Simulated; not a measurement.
# What PBE and r²SCAN cost for Ti6Ge5

The system is a periodic cell of composition Ti6Ge5. A relaxation of cell and atoms at the r²SCAN level (22 atoms, 8×8×6 k mesh) needed 21 min, on 4 threads of a virtual AMD Turin (Zen 5).

Starting cell: 22 atoms, edges of 9.682, 9.682 and 7.935 Å, angles of 114.2°, 114.2° and 31.3°, 15.89 Å³ per atom. Relaxations of cell and atoms, run with an electronic-structure code. Further output: fields on a grid. Settings: an 8×8×6 k mesh; no spin polarisation.

| Method | Basis | Relaxed volume (Å³/atom) | Gap (eV) | Wall time | Hardware |
| --- | --- | --- | --- | --- | --- |
| PBE | PAW, 420 eV | 16.10 | none | 25 min | 4 threads, Arm Neoverse N1 |
| PBEsol | PAW, 420 eV | 15.50 | none | 11 min | 4 threads, Intel Xeon Platinum 8259CL (Cascade Lake) |
| r²SCAN | PAW, 500 eV | 15.86 | none | 21 min | 4 threads, virtual AMD Turin (Zen 5) |

No ratio to PBE is drawn for r²SCAN, since the runs differ in hardware and settings.

The r²SCAN run was launched with `dft run input.yaml --threads 4 --pin off --max-ram 10240MiB --backend cpu --events-out ev --progress --plain --runs-dir out`.

Each time is the wall time of a single run on a shared host, where other jobs can slow it. The program was a development build of December 2026, and later builds may differ in speed. Results belong to these settings; their convergence is not shown here.
